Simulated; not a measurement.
# AlPNH: results and run times by method

AlPNH has 4 atoms, and is taken here with a charge of +1 and with spin multiplicity 2. A run at the CCSDT(Q)/cc-pVDZ level (55 basis functions) needed 76 s, on 1 thread of an Arm Neoverse V1. Every run below took under five minutes.

Neighbour distances: Al–P 2.30 Å, P–N 1.66 Å, Al–N 1.75 Å, Al–H 1.57 Å. Single points, run with an electronic-structure code. Settings: cc-pVDZ (55 functions). Hardware for each run: 1 thread of an Arm Neoverse V1.

| Method | Energy (hartree) | Correlation energy (hartree) | Wall time | Notes |
| --- | --- | --- | --- | --- |
| BLYP | −638.79859 | – | 1.8 s | unrestricted |
| PBE | −638.44407 | – | 1.9 s | unrestricted |
| r²SCAN | −638.71385 | – | 5.0 s | unrestricted; also forces |
| HF | −637.37949 | – | 2.4 s | unrestricted |
| B3LYP | −638.83280 | – | 2.7 s | unrestricted |
| PBE0 | −638.48747 | – | 3.3 s | unrestricted; also forces |
| ωB97M-V | −638.75098 | – | 14 s | unrestricted; also forces |
| B2PLYP | −638.50373 | – | 6.5 s | 11 frozen orbitals; unrestricted |
| RPA@PBE | −637.86948 | −0.52287 | 2.6 s | 11 frozen orbitals; unrestricted |
| CCSD(T) | −637.72858 | −0.36066 | 7.0 s | 11 frozen orbitals; restricted open-shell |
| CCSDT(Q) | −637.73144 | −0.35194 | 76 s | 11 frozen orbitals; unrestricted |

No ratio to PBE is drawn for the higher levels, because of different settings or searches for a lower state. ⟨S²⟩ of the unrestricted determinant reaches 1.04, against 0.75 for a pure spin state. The T1 diagnostic reaches 0.064, so coupled cluster is less dependable here than usual.

The CCSDT(Q) run was launched with `dft run in.yaml --threads 1 --pin off --events-out ev --progress --plain --max-ram 2393MiB`.

Each time is the wall time of a single run on a shared host, where other jobs can slow it. The program was a development build of December 2026, and later builds may differ in speed. Unless noted, its times include a search for a lower state from other starts. The results hold for the settings shown, and need not be converged.
